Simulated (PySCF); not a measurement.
# C3H8BrSi: results and run times by method

C3H8BrSi (SMILES C[Si]1(C)C[Br+]1) has 13 atoms, and is taken here with a charge of +1 and with spin multiplicity 1. A run at the ωB97X-D3(BJ)/def2-TZVP level (226 basis functions) finished in 15 s in PySCF, on 1 thread of an Arm Neoverse V2.

Neighbour distances: Si–Br 2.41 Å, C–Br 2.02 Å, Si–C 1.84 to 1.85 Å, C–H 1.10 Å. Single points, run with PySCF 2.14.0 (with in-house routines). Settings: density fitting. Each one ran with 1 thread of an Arm Neoverse V2.

| Method | Basis | Energy (hartree) | HOMO–LUMO gap (eV) | Wall time |
| --- | --- | --- | --- | --- |
| HSE06 | 6-31G (83 functions) | −2981.50971 | 6.69 | 8.6 s |
| ωB97X-D3(BJ) | def2-TZVP (226 functions) | −2982.60952 | 12.24 | 15 s |

No ratio is drawn from the two times, since the runs differ in settings.

Each time is the wall time of a single run on a host shared with other jobs, which makes it rough. The results hold for the settings shown, and need not be converged.
